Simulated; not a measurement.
# Timings for LuHO2: PBEsol and r²SCAN

The system is a crystal of composition LuHO2. A relaxation of cell and atoms at the r²SCAN+rVV10 level (8 atoms, 8×8×8 k mesh) took 64 s, on 2 threads of an AMD EPYC 7R13 (Zen 3).

Starting cell: 8 atoms, space group I-42d, edges of 5.736 Å, angles of 136.9°, 136.9° and 62.6°, 10.87 Å³ per atom. Relaxation of cell and atoms, run with an electronic-structure code. Further output: fields on a grid. Settings: plane waves to 500 eV with PAW; an 8×8×8 k mesh; no spin polarisation. r²SCAN+rVV10 took 64 s on 2 threads of an AMD EPYC 7R13 (Zen 3). Result: relaxed volume 10.88 Å³/atom, gap 2.56 eV.

Starting cell: 16 atoms, space group P1, edges of 5.716, 5.769 and 11.453 Å, angles of 136.7°, 136° and 62.8°, 11.12 Å³ per atom. Relaxation of cell and atoms, run with an electronic-structure code. Settings: plane waves to 420 eV with PAW; a 4×4×4 k mesh; no spin polarisation. PBEsol took 13 min on one NVIDIA H100 GPU and 2 threads of an AMD EPYC 7R13 (Zen 3). Result: relaxed volume 10.28 Å³/atom, gap 4.25 eV.

The r²SCAN+rVV10 run was launched with `dft run input.yaml --threads 2 --pin off --max-ram 29491MiB --backend cpu --events-out ev --progress --plain --runs-dir out`.

Times are wall-clock times, each measured once on a shared host, where other jobs can slow it. Other jobs may have used the GPU too. The times of the program are those of a development build of December 2026. Gaps are read on the k mesh, which can miss the band edges. The results hold for the settings shown, and need not be converged.
